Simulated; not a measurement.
# The cost of calculations on GeSi2H4F

GeSi2H4F has 8 atoms, and is taken here with a charge of +1 and with spin multiplicity 1. A run at the r²SCAN-D4/def2-SVP level (102 basis functions) finished in 0.94 s, on 2 threads of an Intel Xeon 6975P-C (Granite Rapids). Every run below took under ten seconds.

Neighbour distances: Ge–Si 2.42 to 2.43 Å, Si–F 1.59 Å, Ge–H 1.60 Å, Si–H 1.47 to 1.48 Å. Single points, computed with an electronic-structure code. Each run used 2 threads of an Intel Xeon 6975P-C (Granite Rapids).

| Method | Basis | Energy (hartree) | HOMO–LUMO gap (eV) | Wall time | Notes |
| --- | --- | --- | --- | --- | --- |
| r²SCAN-D4 | def2-SVP (102 functions) | −2757.29552 | 2.32 | 0.94 s | no search from other starts |
| HF | STO-3G (45 functions) | −2723.07978 | – | 0.16 s |  |

No ratio is drawn from the two times, since the runs differ in settings.

The r²SCAN-D4/def2-SVP run was launched with `dft run input.yaml --threads 2 --pin off --max-ram 4350MiB --events-out events.jsonl --progress --plain --runs-dir runs`.

Times are wall-clock times, each measured once on a shared host, where other jobs can slow it. The times of the program are those of a development build of December 2026. Unless noted, its times include a search for a lower state from other starts. Results belong to these settings; their convergence is not shown here.
